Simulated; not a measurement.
# Timings for Zn6: PBE, RPA@PBE and more

Zn6 has 6 atoms, and is taken here with a charge of −1 and with spin multiplicity 2. A run at the RPA@PBE/def2-SVPD level (204 basis functions) needed 20 s, on 4 threads of an Arm Neoverse V2, building on an earlier run.

Neighbour distances: Zn–Zn 2.56 to 2.74 Å. Single points, run with an electronic-structure code. Settings: unrestricted; started from an earlier run. Hardware for each run: 4 threads of an Arm Neoverse V2.

| Method | Basis | Energy (hartree) | Correlation energy (hartree) | Wall time | Notes |
| --- | --- | --- | --- | --- | --- |
| PBE | def2-SVP (186 functions) | −10673.21984 | – | 25 s |  |
| r²SCAN | def2-SVP (186 functions) | −10674.75322 | – | 24 s | no search from other starts |
| HSE06 | def2-SVP (186 functions) | −10673.34917 | – | 29 s | no search from other starts |
| PBE0 | def2-SVP (186 functions) | −10673.35469 | – | 28 s | no search from other starts |
| MP2 | def2-SVPD (204 functions) | −10667.16361 | −1.83930 | 41 s | 54 frozen orbitals; no search from other starts |
| RPA@PBE | def2-SVPD (204 functions) | −10667.56909 | −2.35822 | 20 s | 54 frozen orbitals; no search from other starts |

No ratio to PBE/def2-SVP is drawn for the higher levels, since the runs differ in settings. The highest filled level lies above zero in at least one run, where the extra charge is then held only by the finite basis. ⟨S²⟩ of the unrestricted determinant reaches 2.17, against 0.75 for a pure spin state.

The RPA@PBE/def2-SVPD run was launched with `dft run in.yaml --threads 4 --pin off --events-out ev --progress --plain --max-ram 4787MiB`.

Times are wall-clock times, each measured once on a host shared with other jobs, which makes it rough. The program was a development build of December 2026, and later builds may differ in speed. Unless noted, its times include a search for a lower state from other starts. Results belong to these settings; their convergence is not shown here.
